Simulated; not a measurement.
# How long does PBE0 take for SnC30?

The system is a supercell of composition SnC30 with a charge of +1 per cell. A run at the PBE0 level (31 atoms, 1×1×1 shifted k mesh) finished in 62 s, on 8 threads of an Arm Neoverse V2, building on an earlier run.

Cell: 31 atoms, edges of 6.186 Å, angles of 109.5°, 5.88 Å³ per atom. Single points with forces, computed with an electronic-structure code. Settings: a 1×1×1 shifted k mesh; spin-polarised; total moment held. Each run used 8 threads of an Intel Xeon Platinum 8259CL (Cascade Lake).

| Method | Basis | Gap (eV) | Largest force (eV/Å) | Net moment (μB) | Wall time |
| --- | --- | --- | --- | --- | --- |
| LDA | PAW (an earlier set), 420 eV | none | 0.092 | 1.00 | 3.1 s |
| PBE | PAW (an earlier set), 550 eV | none | 0.009 | 1.00 | 4.1 s |
| r²SCAN | PAW (an earlier set), 500 eV | none | 0.159 | 1.00 | 9.3 s |

No ratio to PBE is drawn for r²SCAN, since the runs differ in settings.

Cell: 31 atoms, edges of 6.186 Å, angles of 109.5°, 5.88 Å³ per atom. Its atoms' positions may differ from those above. Single point with forces, run with an electronic-structure code. Settings: plane waves to 420 eV with PAW (an earlier set); a 1×1×1 shifted k mesh; spin-polarised; total moment held; started from an earlier run. PBE0 took 62 s on 8 threads of an Arm Neoverse V2. Result: largest force 32.732 eV/Å.

At one k point in this cell, the results of PBE0 may be off. The forces show that the atoms are well away from equilibrium.

The PBE0 run was launched with `dft run input.yaml --threads 8 --pin off --max-ram 19783MiB --backend cpu --events-out ev --progress --plain --runs-dir out`.

Each time is the wall time of a single run on a shared host, where other jobs can slow it. The program was a development build of December 2026, and later builds may differ in speed. With spin, its times can include a search for a lower state. The 1×1×1 mesh is coarse, and a denser one would cost more. Results belong to these settings; their convergence is not shown here.
